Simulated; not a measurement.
# How long does CCSD(T) take for C5H5BOSe?

C5H5BOSe (SMILES Bc1c[se]c(C=O)c1) has 13 atoms, and is taken here as neutral and with spin multiplicity 1. A run at the CCSD(T)/def2-SVP level (155 basis functions) finished in 2.8 min, on 2 threads of an Intel Xeon at 2.5 GHz (Skylake/Cascade Lake).

Neighbour distances include: C–Se 1.85 to 1.89 Å, C–O 1.21 Å, C–C 1.37 to 1.46 Å, B–C 1.53 Å. Single points, computed with an electronic-structure code. Each one ran with 2 threads of an Intel Xeon at 2.5 GHz (Skylake/Cascade Lake).
- MP2 (def2-TZVPP, 335 functions; 16 frozen orbitals): 59 s; energy −2693.09172 hartree, correlation energy −1.38239 hartree
- CCSD(T) (def2-SVP, 155 functions; 16 frozen orbitals): 2.8 min; energy −2692.30818 hartree, correlation energy −1.22728 hartree

No ratio is drawn from the two times, since the runs differ in settings.

Another geometry was used too. Neighbour distances include: C–Se 1.83 to 1.88 Å, C–O 1.21 Å, C–C 1.37 to 1.45 Å, B–C 1.54 Å. Single point, computed with an electronic-structure code. Settings: def2-SVP (155 functions); no search from other starts. r²SCAN-D4 took 6.6 s on 2 threads of an Intel Xeon at 2.5 GHz (Skylake/Cascade Lake). Result: energy −2694.44407 hartree, HOMO–LUMO gap 3.18 eV.

The CCSD(T)/def2-SVP run was launched with `dft run input.yaml --threads 2 --pin off --max-ram 5220MiB --events-out events.jsonl --progress --plain --runs-dir runs`.

Times are wall-clock times, each measured once on a host shared with other jobs, which makes it rough. The program was a development build of December 2026, and later builds may differ in speed. Unless noted, its times include a search for a lower state from other starts. Results belong to these settings; their convergence is not shown here.
